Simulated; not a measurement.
# CH2Pt at 7 levels of theory: results, times and hardware

CH2Pt has 4 atoms, and is taken here with a charge of +1 and with spin multiplicity 2. A run at the PBE0-D4/def2-SVP level (56 basis functions) took 0.96 s, on 2 threads of an Intel Xeon 6975P-C (Granite Rapids). Every run below took under ten seconds.

Neighbour distances: Pt–C 1.80 Å, C–H 1.09 Å. Single points, run with an electronic-structure code. Settings: unrestricted; core potential. Each run used 2 threads of an Intel Xeon 6975P-C (Granite Rapids).

| Method | Basis | Energy (hartree) | Wall time | Notes |
| --- | --- | --- | --- | --- |
| LDA | def2-TZVPP | −157.72881 | 3.5 s |  |
| PBE-D4 | def2-TZVPP | −158.28269 | 4.6 s |  |
| r²SCAN-D4 | def2-TZVPP | −158.31356 | 9.7 s |  |
| B3LYP-D4 | def2-TZVPP | −158.33580 | 1.4 s |  |
| PBE0-D4 | def2-SVP (56 functions) | −158.17480 | 0.96 s |  |
| ωB97M-V | def2-TZVPP | −158.17005 | 5.2 s |  |
| B2PLYP | def2-TZVPP | −158.11281 | 3.4 s | 1 frozen orbital |

No ratio to PBE-D4/def2-TZVPP is drawn for the higher levels, because of different settings or searches for a lower state.

The PBE0-D4/def2-SVP run was launched with `dft run input.yaml --threads 2 --pin off --max-ram 5120MiB --backend cpu --events-out ev --progress --plain --runs-dir out`.

Each time is the wall time of a single run on a shared host, where other jobs can slow it. The times of the program are those of a development build of December 2026. Unless noted, its times include a search for a lower state from other starts. The results hold for the settings shown, and need not be converged.
